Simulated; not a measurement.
C6H10P: results and run times by method

C6H10P (SMILES CC[PH+]1C=CC=C1) has 17 atoms, and is taken here with a charge of +1 and with spin multiplicity 1. A run at the CCSD(T)/def2-SVP level (152 basis functions) needed 25 s, on 4 threads of an Arm Neoverse V2.

Neighbour distances: C–P 1.79 to 1.82 Å, C–C 1.35 to 1.53 Å, P–H 1.42 Å, C–H 1.09 to 1.10 Å. Single points, run with an electronic-structure code. Each run used 4 threads of an Arm Neoverse V2.

Method   Basis                       Energy (hartree)  Correlation energy (hartree)  Wall time  Notes
MP2      def2-TZVPP (368 functions)  −574.73741        −1.11850                      9.9 s      11 frozen orbitals
CCSD(T)  def2-SVP (152 functions)    −574.26589        −1.02938                      25 s       11 frozen orbitals

No ratio is drawn from the two times, since the runs differ in settings.

Another geometry was used too. Neighbour distances: C–P 1.79 to 1.82 Å, C–C 1.34 to 1.53 Å, P–H 1.38 Å, C–H 1.08 to 1.09 Å. Single point, run with an electronic-structure code. Settings: def2-SVP (152 functions); no search from other starts. r²SCAN-D4 took 1.7 s on 4 threads of an Arm Neoverse V2. Result: energy −575.28063 hartree.

The CCSD(T)/def2-SVP run was launched with:
    dft run input.yaml --threads 4 --pin off --max-ram 7830MiB --events-out events.jsonl --progress --plain --runs-dir runs

Each time is the wall time of a single run on a host shared with other jobs, which makes it rough. The program was a development build of December 2026, and later builds may differ in speed. Unless noted, its times include a search for a lower state from other starts. The results hold for the settings shown, and need not be converged.
